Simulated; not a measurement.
# Be2H2F2: results and run times by method

Be2H2F2 has 6 atoms, and is taken here with a charge of −1 and with spin multiplicity 2. A run at the CCSD(T)/def2-TZVPD level (142 basis functions) took 53 s, on 4 threads of an Arm Neoverse V2, building on an earlier run.

Neighbour distances: Be–F 1.58 Å, Be–Be 2.22 Å, Be–H 1.34 Å. Single points, run with an electronic-structure code. Settings: unrestricted. Hardware for each run: 4 threads of an Arm Neoverse V2.

| Method | Basis | Energy (hartree) | Correlation energy (hartree) | Wall time | Notes |
| --- | --- | --- | --- | --- | --- |
| PBE-D4 | def2-TZVPD (142 functions) | −230.36991 | – | 1.6 s | no search from other starts; started from an earlier run |
| r²SCAN-D4 | def2-TZVPD (142 functions) | −230.52608 | – | 3.0 s | no search from other starts; started from an earlier run |
| PBE0-D4 | def2-TZVPD (142 functions) | −230.38053 | – | 4.4 s |  |
| B2PLYP | cc-pVDZ (66 functions) | −230.33074 | – | 3.5 s | 2 frozen orbitals |
| CCSD(T) | def2-TZVPD (142 functions) | −230.26484 | −0.71235 | 53 s | 2 frozen orbitals; no search from other starts; started from an earlier run |

No ratio to PBE-D4/def2-TZVPD is drawn for the higher levels, because of different settings or a start from an earlier run. The highest filled level lies above zero in at least one run, where the extra charge is then held only by the finite basis.

The CCSD(T)/def2-TZVPD run was launched with `dft run in.yaml --threads 4 --pin off --events-out ev --progress --plain --max-ram 3916MiB`.

Each time is the wall time of a single run on a shared host, where other jobs can slow it. The times of the program are those of a development build of December 2026. Unless noted, its times include a search for a lower state from other starts. Results belong to these settings; their convergence is not shown here.
